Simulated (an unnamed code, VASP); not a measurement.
# Cs2NaP at 2 levels of theory: results, times and hardware

The system is a crystal of composition Cs2NaP. A relaxation of cell and atoms at the r²SCAN+rVV10 level (8 atoms, 4×4×4 k mesh) finished in 2.4 min in the unnamed code, on 4 threads of an Arm Neoverse V1.

Starting cell: 8 atoms, space group Cmcm, edges of 7.219, 7.219 and 9.007 Å, angles of 90°, 90° and 64.4°, 52.94 Å³ per atom. Relaxation of cell and atoms, run with the unnamed code. Settings: plane waves to 500 eV with PAW; a 4×4×4 k mesh; no spin polarisation. r²SCAN+rVV10 took 2.4 min on 4 threads of an Arm Neoverse V1. Result: relaxed volume 48.57 Å³/atom, gap 0.05 eV.

The cell is the same as at the start above. Single point with forces and stress, computed with VASP 6.6.1. Settings: plane waves to 500 eV with PAW (Cs_sv, Na_pv, P); a 4×4×4 k mesh; no spin polarisation; PBEsol with 1 MPI rank on an AMD EPYC (Zen 5). Result: gap 0.05 eV, pressure 0.1 GPa, largest force 0.018 eV/Å.

The r²SCAN+rVV10 run was launched with `dft run input.yaml --threads 4 --pin off --max-ram 4608MiB --backend cpu --events-out ev --progress --plain --runs-dir out`.

Times are wall-clock times, each measured once on a host shared with other jobs, which makes it rough. The times of the unnamed code are those of a development build of December 2026. Gaps are read on the k mesh, which can miss the band edges. The results hold for the settings shown, and need not be converged.
